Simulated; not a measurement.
# NaSi16O32 at 3 levels of theory: results, times and hardware

The system is a supercell of composition NaSi16O32 with a charge of −1 per cell. A run at the HSE06 level (49 atoms, 1×1×1 k mesh) took 24 s, on 8 threads of an Arm Neoverse V1, building on an earlier run.

Cell: 49 atoms, edges of 10.098 Å, angles of 119.6°, 119.6° and 90.7°, 14.95 Å³ per atom. Single points with forces, computed with an electronic-structure code. Settings: no spin polarisation. Hardware for each run: 8 threads of an Arm Neoverse V1.
- PBE (plane waves to 420 eV with PAW (an earlier set); 2×2×2 shifted mesh; started from an earlier run; also populations and analysis of states): 22 s; gap 0.12 eV, largest force 0.232 eV/Å
- r²SCAN (plane waves to 500 eV with PAW (an earlier set); 1×1×1 mesh): 5.8 s; gap 2.38 eV, largest force 0.320 eV/Å
- HSE06 (plane waves to 420 eV with PAW (an earlier set); 1×1×1 mesh; started from an earlier run; also populations and analysis of states): 24 s; gap 2.58 eV, largest force 0.368 eV/Å

No ratio to PBE is drawn for r²SCAN or HSE06, since the runs differ in settings. At one k point in this cell, the results of HSE06 may be off.

The HSE06 run was launched with `dft run input.yaml --threads 8 --pin off --max-ram 18841MiB --backend cpu --events-out ev --progress --plain --runs-dir out`.

Each time is the wall time of a single run on a shared host, where other jobs can slow it. The times of the program are those of a development build of December 2026. Gaps lie between the cell's highest filled and lowest empty level on the k mesh. The 1×1×1 mesh is coarse, and a denser one would cost more. Results belong to these settings; their convergence is not shown here.
